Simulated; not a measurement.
# What PBE and CCSD(T) cost for C2H8BNO

C2H8BNO (SMILES BNCOC) has 13 atoms, and is taken here as neutral and with spin multiplicity 1. A run at the CCSD(T)/def2-TZVPP level (267 basis functions) finished in 4.0 min, on 4 threads of an Arm Neoverse V1. Every run below took under five minutes.

Neighbour distances include: C–O 1.40 Å, C–N 1.42 Å, B–N 1.39 Å, N–H 1.01 Å. Single points, run with an electronic-structure code. Each run used 4 threads of an Arm Neoverse V1.

| Method | Basis | Energy (hartree) | Correlation energy (hartree) | HOMO–LUMO gap (eV) | Dipole (D) | Wall time | Notes |
| --- | --- | --- | --- | --- | --- | --- | --- |
| PBE-D4 | def2-TZVPP (267 functions) | −235.65786 | – | 5.21 | 2.31 | 2.6 s | also forces |
| r²SCAN-D4 | def2-TZVPP (267 functions) | −235.81906 | – | 5.89 | 2.26 | 5.5 s | also forces |
| B3LYP-D4 | def2-TZVPP (267 functions) | −235.98378 | – | 7.28 | 2.27 | 4.9 s | also forces |
| PBE0-D4 | def2-TZVPP (267 functions) | −235.68171 | – | 7.74 | – | 3.1 s |  |
| ωB97X-V | def2-TZVPP (267 functions) | −235.88612 | – | 12.31 | – | 8.5 s |  |
| B2PLYP | def2-TZVPP (267 functions) | −235.76100 | – | – | – | 6.0 s | 5 frozen orbitals |
| MP2 | def2-QZVPP (525 functions) | −235.47129 | −0.96171 | – | – | 31 s | 5 frozen orbitals |
| CCSD(T) | def2-TZVPP (267 functions) | −235.47663 | −0.97846 | – | – | 4.0 min | 5 frozen orbitals |

With matching settings and hardware, r²SCAN-D4/def2-TZVPP took about 2.1 times as long as PBE-D4/def2-TZVPP, and B3LYP-D4/def2-TZVPP about 1.9 times. No ratio to PBE-D4/def2-TZVPP is drawn for the other higher levels, since the runs differ in settings.

The CCSD(T)/def2-TZVPP run was launched with `dft run in.yaml --threads 4 --pin off --events-out ev --progress --plain --max-ram 10444MiB`.

Times are wall-clock times, each measured once on a shared host, where other jobs can slow it. The program was a development build of December 2026, and later builds may differ in speed. Unless noted, its times include a search for a lower state from other starts. The results hold for the settings shown, and need not be converged.
